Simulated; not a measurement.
# How long does CCSD(T) take for C3H7Cl3Si?

C3H7Cl3Si has 14 atoms, and is taken here with a charge of +1 and with spin multiplicity 2. A run at the CCSD(T)/def2-TZVPP level (359 basis functions) finished in 3.0 min, on one NVIDIA H100 GPU and 2 threads of an AMD EPYC 7R13 (Zen 3).

Neighbour distances: Si–Cl 2.04 Å, Si–C 1.86 Å, C–C 1.53 Å, C–H 1.09 to 1.10 Å. Single points, computed with an electronic-structure code. Settings: unrestricted. Each one ran with one NVIDIA H100 GPU and 2 threads of an AMD EPYC 7R13 (Zen 3).

| Method | Basis | Energy (hartree) | Correlation energy (hartree) | Wall time | Notes |
| --- | --- | --- | --- | --- | --- |
| PBE-D4 | def2-TZVPP (359 functions) | −1787.66863 | – | 21 s |  |
| r²SCAN-D4 | def2-TZVPP (359 functions) | −1788.34683 | – | 17 s |  |
| B3LYP-D4 | def2-TZVPP (359 functions) | −1788.61091 | – | 21 s |  |
| PBE0-D4 | def2-TZVPP (359 functions) | −1787.81509 | – | 16 s |  |
| ωB97M-V | def2-TZVPP (359 functions) | −1788.36383 | – | 19 s |  |
| B2PLYP | def2-TZVPP (359 functions) | −1787.89128 | – | 21 s | 23 frozen orbitals |
| MP2 | def2-QZVPP (661 functions) | −1786.34766 | −1.28736 | 47 s | 23 frozen orbitals |
| CCSD(T) | def2-TZVPP (359 functions) | −1786.33647 | −1.32907 | 3.0 min | 23 frozen orbitals |

No ratio to PBE-D4/def2-TZVPP is drawn for the higher levels, because of different settings or searches for a lower state. A busy host probably lengthened the runs of MP2/def2-QZVPP and CCSD(T)/def2-TZVPP.

The CCSD(T)/def2-TZVPP run was launched with `dft run in.yaml --threads 2 --pin off --events-out ev --progress --plain --max-ram 32768MiB --backend cuda --devices 0, --max-vram 18GiB`.

Times are wall-clock times, each measured once on a host shared with other jobs, which makes it rough. Other jobs may have used the GPU too. The program was a development build of December 2026, and later builds may differ in speed. Unless noted, its times include a search for a lower state from other starts. Results belong to these settings; their convergence is not shown here.
